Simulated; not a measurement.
# The cost of calculations on SnSi2H5OF

SnSi2H5OF has 10 atoms, and is taken here as neutral and with spin multiplicity 1. A run at the r²SCAN-D4/def2-SVP level (115 basis functions) needed 2.7 s, on 2 threads of an Intel Xeon Platinum 8259CL (Cascade Lake). Every run below took under ten seconds.

Neighbour distances include: Sn–Si 2.68 Å, Sn–O 2.04 Å, Si–F 1.61 Å, Si–O 1.61 Å. No bond of normal length joins SnSi2H4OF and H, which come within 2.19 Å. Single points, computed with an electronic-structure code. Hardware for each run: 2 threads of an Intel Xeon Platinum 8259CL (Cascade Lake).
- r²SCAN-D4 (def2-SVP, 115 functions; no search from other starts; core potential): 2.7 s; energy −971.02057 hartree, HOMO–LUMO gap 3.27 eV
- HF (STO-3G, 60 functions): 1.2 s; energy −6709.18701 hartree

No ratio is drawn from the two times, since the runs differ in settings.

The r²SCAN-D4/def2-SVP run was launched with `dft run input.yaml --threads 2 --pin off --max-ram 4350MiB --events-out events.jsonl --progress --plain --runs-dir runs`.

Each time is the wall time of a single run on a shared host, where other jobs can slow it. The program was a development build of December 2026, and later builds may differ in speed. Unless noted, its times include a search for a lower state from other starts. The results hold for the settings shown, and need not be converged.
